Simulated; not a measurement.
# CH3GeSe: results and run times by method

CH3GeSe (SMILES C=[Se]=[GeH+]) has 6 atoms, and is taken here with a charge of +1 and with spin multiplicity 1. A run at the r²SCAN-D4/def2-SVP level (93 basis functions) needed 1.3 s, on 2 threads of an Arm Neoverse V2. Every run below took under ten seconds.

Neighbour distances: Ge–Se 2.55 Å, C–Se 1.75 Å, Ge–H 1.60 Å, C–H 1.08 to 1.09 Å. Single points, computed with an electronic-structure code. Each run used 2 threads of an Arm Neoverse V2.

| Method | Basis | Energy (hartree) | Wall time | Notes |
| --- | --- | --- | --- | --- |
| r²SCAN-D4 | def2-SVP (93 functions) | −4517.51385 | 1.3 s | no search from other starts |
| HF | STO-3G (44 functions) | −4464.20004 | 0.18 s |  |

No ratio is drawn from the two times, since the runs differ in settings.

The r²SCAN-D4/def2-SVP run was launched with `dft run input.yaml --threads 2 --pin off --max-ram 4350MiB --events-out events.jsonl --progress --plain --runs-dir runs`.

Each time is the wall time of a single run on a host shared with other jobs, which makes it rough. The times of the program are those of a development build of December 2026. Unless noted, its times include a search for a lower state from other starts. The results hold for the settings shown, and need not be converged.
